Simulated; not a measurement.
Timings for Al3Si2N3: PBE and r²SCAN

The system is a crystal of composition Al3Si2N3. A run at the r²SCAN level (8 atoms, 10×10×4 k mesh) took 22 s, on 1 thread of an AMD EPYC 9R45 (Zen 5).

Cell: 8 atoms, space group Pmm2, edges of 3.111, 3.368 and 9.621 Å, angles of 90°, 12.60 Å³ per atom. Single points with forces and stress, computed with an electronic-structure code. Settings: no spin polarisation. Each run used 1 thread of an AMD EPYC 9R45 (Zen 5).

Method  Basis        k mesh   Gap (eV)  Pressure (GPa)  Largest force (eV/Å)  Wall time
PBE     PAW, 420 eV  8×6×2    none      0.1             0.081                 3.7 s
r²SCAN  PAW, 500 eV  10×10×4  none      −3.3            0.153                 22 s

No cost ratio is given, since the runs differ in settings.

The r²SCAN run was launched with:
    dft run input.yaml --threads 1 --pin off --max-ram 2560MiB --backend cpu --events-out ev --progress --plain --runs-dir out

Times are wall-clock times, each measured once on a host shared with other jobs, which makes it rough. The program was a development build of December 2026, and later builds may differ in speed. Results belong to these settings; their convergence is not shown here.
